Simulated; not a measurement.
How long does r²SCAN take for C4H6O4?

C4H6O4 (SMILES O=C(O)C1OCCO1) has 14 atoms, and is taken here as neutral and with spin multiplicity 1. A run at the r²SCAN-D4/def2-SVP level (142 basis functions) finished in 2.1 s, on 4 threads of an Arm Neoverse V1. Every run below took under ten seconds.

Neighbour distances: C–O 1.20 to 1.42 Å, C–C 1.54 to 1.55 Å, O–H 0.97 Å, C–H 1.09 to 1.10 Å. Single points, computed with an electronic-structure code. Hardware for each run: 4 threads of an Arm Neoverse V1.

Method     Basis                     Energy (hartree)  Wall time  Notes
r²SCAN-D4  def2-SVP (142 functions)  −456.34110        2.1 s      no search from other starts
HF         STO-3G (46 functions)     −448.48580        0.22 s

No cost ratio is given, since the runs differ in settings.

The r²SCAN-D4/def2-SVP run was launched with:
    dft run input.yaml --threads 4 --pin off --max-ram 8700MiB --events-out events.jsonl --progress --plain --runs-dir runs

Each time is the wall time of a single run on a shared host, where other jobs can slow it. The times of the program are those of a development build of December 2026. Unless noted, its times include a search for a lower state from other starts. The results hold for the settings shown, and need not be converged.
